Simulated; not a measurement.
# Timings for CH6BClOSi: PBE, CCSD(T) and more

CH6BClOSi (SMILES OB(Cl)C[SiH3]) has 11 atoms, and is taken here as neutral and with spin multiplicity 1. A run at the CCSD(T)/def2-TZVPP level (261 basis functions) needed 2.3 min, on 4 threads of an Arm Neoverse V1.

Neighbour distances include: B–Cl 1.78 Å, Si–C 1.88 Å, B–O 1.35 Å, B–C 1.55 Å. Single points, run with an electronic-structure code. Each run used 4 threads of an Arm Neoverse V1.

| Method | Basis | Energy (hartree) | Correlation energy (hartree) | HOMO–LUMO gap (eV) | Dipole (D) | Wall time | Notes |
| --- | --- | --- | --- | --- | --- | --- | --- |
| PBE-D4 | def2-TZVPP (261 functions) | −891.16092 | – | 6.39 | 0.86 | 2.6 s | also forces |
| r²SCAN-D4 | def2-TZVPP (261 functions) | −891.54295 | – | 7.07 | 0.87 | 5.0 s | also forces |
| B3LYP-D4 | def2-TZVPP (261 functions) | −891.73635 | – | 8.30 | 0.81 | 4.8 s | also forces |
| PBE0-D4 | def2-TZVPP (261 functions) | −891.24321 | – | 8.75 | – | 3.2 s |  |
| ωB97X-V | def2-TZVPP (261 functions) | −891.52154 | – | 13.38 | – | 8.5 s |  |
| B2PLYP | def2-TZVPP (261 functions) | −891.31197 | – | – | – | 5.5 s | 13 frozen orbitals |
| MP2 | def2-QZVPP (491 functions) | −890.46310 | −0.89396 | – | – | 22 s | 13 frozen orbitals |
| CCSD(T) | def2-TZVPP (261 functions) | −890.45681 | −0.91584 | – | – | 2.3 min | 13 frozen orbitals |

With matching settings and hardware, r²SCAN-D4/def2-TZVPP took about 1.9 times as long as PBE-D4/def2-TZVPP, and B3LYP-D4/def2-TZVPP about 1.8 times. No ratio to PBE-D4/def2-TZVPP is drawn for the other higher levels, since the runs differ in settings.

The CCSD(T)/def2-TZVPP run was launched with `dft run in.yaml --threads 4 --pin off --events-out ev --progress --plain --max-ram 10444MiB`.

Times are wall-clock times, each measured once on a host shared with other jobs, which makes it rough. The program was a development build of December 2026, and later builds may differ in speed. Unless noted, its times include a search for a lower state from other starts. The results hold for the settings shown, and need not be converged.
